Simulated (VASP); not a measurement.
# C3H4: results and run times by method

The system is C3H4 in a periodic box. A run at the HSE06-D3(BJ) level (7 atoms, 1×1×1 k mesh) took 72 s in VASP, with 4 MPI ranks on an AMD EPYC 9R45 (Zen 5).

Cell: 7 atoms, edges of 14.193, 14.693 and 15.193 Å, angles of 90°. Single points with forces and stress, run with VASP 6.6.1. Settings: plane waves to 400 eV with PAW (C, H); a 1×1×1 k mesh; no spin polarisation; symmetry off. Each one ran with 4 MPI ranks on an AMD EPYC 9R45 (Zen 5).
- PBE: 35 s; gap 5.93 eV, largest force 0.011 eV/Å
- RPBE: 37 s; gap 5.81 eV, largest force 0.357 eV/Å
- r²SCAN+rVV10: 9.1 min; gap 6.56 eV, largest force 0.596 eV/Å
- HSE06-D3(BJ) (PRECFOCK = Fast): 72 s; gap 6.92 eV, largest force 0.951 eV/Å

With matching settings and hardware, r²SCAN+rVV10 took about 16 times as long as PBE. No ratio to PBE is drawn for HSE06-D3(BJ), since the runs differ in settings. From PBE to HSE06-D3(BJ) the gap goes from 5.93 to 6.92 eV. The time of HSE06-D3(BJ) includes a first step with PBE, which took 37 s.

Each step of the HSE06-D3(BJ) run was launched with `mpirun -np 4 vasp_gam > vasp.out`.

Each time is the wall time of a single run on a host shared with other jobs, which makes it rough. Gaps lie between the cell's highest filled and lowest empty level on the k mesh. Results belong to these settings; their convergence is not shown here.
